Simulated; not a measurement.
# Timings for BSnH5O: r²SCAN0 and ωB97M-V

BSnH5O has 8 atoms, and is taken here with a charge of −1 and with spin multiplicity 2. A run at the ωB97M-V/def2-mTZVP level (94 basis functions) took 9.0 s, on 2 threads of an Arm Neoverse V2. Every run below took under ten seconds.

Neighbour distances include: Sn–O 1.98 Å, B–Sn 2.25 Å, Sn–H 1.70 to 1.72 Å, O–H 0.96 Å. Single points, computed with an electronic-structure code. Each one ran with 2 threads of an Arm Neoverse V2.

| Method | Basis | Energy (hartree) | Wall time | Notes |
| --- | --- | --- | --- | --- |
| r²SCAN0-D3(BJ)-ATM | STO-3G (42 functions) | −6067.11317 | 2.4 s | restricted open-shell |
| ωB97M-V | def2-mTZVP (94 functions) | −317.29029 | 9.0 s | unrestricted; no search from other starts; core potential; also forces |

No ratio is drawn from the two times, since the runs differ in settings.

The ωB97M-V/def2-mTZVP run was launched with `dft run in.yaml --threads 2 --pin off --events-out ev --progress --plain --max-ram 4352MiB`.

Each time is the wall time of a single run on a shared host, where other jobs can slow it. The times of the program are those of a development build of December 2026. Unless noted, its times include a search for a lower state from other starts. The results hold for the settings shown, and need not be converged.
